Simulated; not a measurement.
How long does CCSD(T) take for AlAsNH7?

AlAsNH7 has 10 atoms, and is taken here as neutral and with spin multiplicity 1. A run at the CCSD(T)/def2-TZVPP level (219 basis functions) took 94 s, on 4 threads of an Intel Xeon at 2.5 GHz.

Neighbour distances include: Al–As 2.74 Å, Al–N 1.79 Å, As–H 1.51 Å, Al–H 1.59 Å. The geometry need not be a minimum. Single points, run with an electronic-structure code. Each one ran with 4 threads of an Intel Xeon at 2.5 GHz.

Method     Basis                       Energy (hartree)  Correlation energy (hartree)  HOMO–LUMO gap (eV)  Wall time  Notes
LDA        def2-TZVPP (219 functions)  −2532.45178       –                             –                   1.9 s
PBE-D4     def2-TZVPP (219 functions)  −2536.75957       –                             –                   2.6 s
B97M-V     def2-TZVPP (219 functions)  −2536.83882       –                             –                   9.1 s
r²SCAN-D4  def2-TZVPP (219 functions)  −2537.24151       –                             –                   4.8 s
HF         STO-3G (39 functions)       −2506.11495       –                             –                   0.35 s
B3LYP-D4   def2-TZVPP (219 functions)  −2537.39892       –                             –                   4.2 s
PBE0-D4    def2-TZVPP (219 functions)  −2536.85773       –                             6.58                4.5 s
ωB97M-V    def2-TZVPP (219 functions)  −2537.12369       –                             –                   11 s
B2PLYP     def2-TZVPP (219 functions)  −2536.76989       –                             –                   8.0 s      15 frozen orbitals
MP2        def2-QZVPP (426 functions)  −2535.65178       −0.90547                      –                   32 s       15 frozen orbitals
RPA@PBE    def2-TZVPP (219 functions)  −2535.66081       −1.02201                      –                   7.5 s      15 frozen orbitals
CCSD(T)    def2-TZVPP (219 functions)  −2535.35150       −0.66133                      –                   94 s       15 frozen orbitals

With matching settings and hardware, B2PLYP/def2-TZVPP took about 3.1 times as long as PBE-D4/def2-TZVPP, RPA@PBE/def2-TZVPP about 2.9 times and CCSD(T)/def2-TZVPP about 36 times. No ratio to PBE-D4/def2-TZVPP is drawn for MP2/def2-QZVPP, since the runs differ in settings.

The CCSD(T)/def2-TZVPP run was launched with:
    dft run in.yaml --threads 4 --pin off --events-out ev --progress --plain --max-ram 9574MiB

Each time is the wall time of a single run on a host shared with other jobs, which makes it rough. The program was a development build of December 2026, and later builds may differ in speed. Unless noted, its times include a search for a lower state from other starts. Results belong to these settings; their convergence is not shown here.
